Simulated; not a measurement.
# How long does PBE0 take for AlNH5OF?

AlNH5OF has 9 atoms, and is taken here as neutral and with spin multiplicity 1. A geometry optimisation at the PBE0/6-31G* level (74 basis functions) took 35 s, on 1 thread of an Arm Neoverse V1. Every run below took under a minute.

Neighbour distances at the start include: Al–F 1.65 Å, Al–O 1.70 Å, Al–N 1.86 Å, O–H 0.96 Å. No bond of normal length joins AlNH3OF and H2, which come within 2.27 Å. Geometry optimisation, run with an electronic-structure code. Settings: 6-31G* (74 functions). PBE0 took 35 s on 1 thread of an Arm Neoverse V1. Result: energy −475.00078 hartree, dipole 0.77 D.

Neighbour distances at the start include: Al–F 1.67 Å, Al–O 1.76 Å, Al–N 1.77 Å, O–H 0.97 Å. No bond of normal length joins AlNH3OF and H2, which come within 2.22 Å. Geometry optimisation, computed with an electronic-structure code. Settings: def2-SVP (85 functions). PBE took 39 s on 2 threads of an Arm Neoverse V1. Result: energy −474.74275 hartree, dipole 3.09 D.

The PBE0/6-31G* run was launched with `dft run input.yaml --threads 1 --pin off --max-ram 2048MiB --backend cpu --events-out ev --progress --plain --runs-dir out`.

Times are wall-clock times, each measured once on a shared host, where other jobs can slow it. The program was a development build of December 2026, and later builds may differ in speed. Unless noted, its times include a search for a lower state from other starts. The results hold for the settings shown, and need not be converged.
